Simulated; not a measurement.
# The cost of calculations on C2H8SiSn

C2H8SiSn (SMILES [SiH3][CH]1[CH2][SnH2]1) has 12 atoms, and is taken here as neutral and with spin multiplicity 1. A run at the CCSD(T)/def2-TZVPP level (266 basis functions) finished in 4.6 min, on 4 threads of an Arm Neoverse V1. Every run below took under five minutes.

Neighbour distances include: Sn–C 2.47 to 2.67 Å, Si–C 1.87 Å, C–C 1.37 Å, Sn–H 1.76 Å. Single points, run with an electronic-structure code. Settings: core potential. Hardware for each run: 4 threads of an Arm Neoverse V1.

| Method | Basis | Energy (hartree) | Correlation energy (hartree) | HOMO–LUMO gap (eV) | Dipole (D) | Wall time | Notes |
| --- | --- | --- | --- | --- | --- | --- | --- |
| PBE-D4 | def2-TZVPP (266 functions) | −584.53582 | – | 2.88 | 1.52 | 3.3 s | also forces |
| r²SCAN-D4 | def2-TZVPP (266 functions) | −584.80316 | – | 3.17 | 1.64 | 6.5 s | also forces |
| B3LYP-D4 | def2-TZVPP (266 functions) | −584.92328 | – | 4.17 | 1.72 | 6.5 s | also forces |
| PBE0-D4 | def2-TZVPP (266 functions) | −584.58556 | – | 4.49 | – | 3.9 s |  |
| ωB97X-V | def2-TZVPP (266 functions) | −584.70610 | – | 8.42 | – | 10 s |  |
| B2PLYP | def2-TZVPP (266 functions) | −584.38634 | – | – | – | 7.5 s | 11 frozen orbitals |
| MP2 | def2-QZVPP (506 functions) | −583.71256 | −1.04649 | – | – | 33 s | 11 frozen orbitals |
| CCSD(T) | def2-TZVPP (266 functions) | −583.52852 | −0.87675 | – | – | 4.6 min | 11 frozen orbitals |

At the same numerical settings on the same kind of machine, r²SCAN-D4/def2-TZVPP took about 2.0 times as long as PBE-D4/def2-TZVPP, and B3LYP-D4/def2-TZVPP about 2.0 times. No ratio to PBE-D4/def2-TZVPP is drawn for the other higher levels, since the runs differ in settings.

The CCSD(T)/def2-TZVPP run was launched with `dft run in.yaml --threads 4 --pin off --events-out ev --progress --plain --max-ram 10444MiB`.

Each time is the wall time of a single run on a host shared with other jobs, which makes it rough. The times of the program are those of a development build of December 2026. Unless noted, its times include a search for a lower state from other starts. Results belong to these settings; their convergence is not shown here.
